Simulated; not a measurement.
# The cost of calculations on YF3

YF3 has 4 atoms, and is taken here as neutral and with spin multiplicity 5, which need not be its ground state. A run at the CCSD(T)/def2-TZVPP level (149 basis functions) took 4.5 min, on 4 threads of an Intel Xeon at 2.5 GHz, building on an earlier run. Every run below took under five minutes.

Neighbour distances: Y–F 2.23 to 2.41 Å. Single points, computed with an electronic-structure code. Settings: unrestricted; no search from other starts; core potential; started from an earlier run. Hardware for each run: 4 threads of an Intel Xeon at 2.5 GHz.

| Method | Basis | Energy (hartree) | Correlation energy (hartree) | Wall time | Notes |
| --- | --- | --- | --- | --- | --- |
| LDA | def2-TZVP (133 functions) | −335.77160 | – | 3.0 s |  |
| PBE-D4 | def2-TZVP (133 functions) | −337.53300 | – | 13 s |  |
| r²SCAN-D4 | def2-TZVP (133 functions) | −337.69279 | – | 23 s |  |
| B3LYP-D4 | def2-TZVP (133 functions) | −337.79583 | – | 12 s |  |
| PBE0-D4 | def2-TZVP (133 functions) | −337.47213 | – | 22 s |  |
| r²SCAN0-D4 | def2-TZVP (133 functions) | −337.59138 | – | 37 s |  |
| MP2 | def2-TZVP (133 functions) | −337.04589 | −0.88202 | 17 s | 3 frozen orbitals |
| RPA@PBE | def2-TZVP (133 functions) | −337.59259 | −1.60450 | 17 s | 3 frozen orbitals |
| CCSD(T) | def2-TZVPP (149 functions) | −337.12649 | −0.96050 | 4.5 min | 3 frozen orbitals |

No ratio to PBE-D4/def2-TZVP is drawn for the higher levels, because of different settings or a start from an earlier run. The T1 diagnostic reaches 0.048, so coupled cluster is less dependable here than usual.

The CCSD(T)/def2-TZVPP run was launched with `dft run in.yaml --threads 4 --pin off --events-out ev --progress --plain --max-ram 3916MiB`.

Times are wall-clock times, each measured once on a host shared with other jobs, which makes it rough. The times of the program are those of a development build of December 2026. Results belong to these settings; their convergence is not shown here.
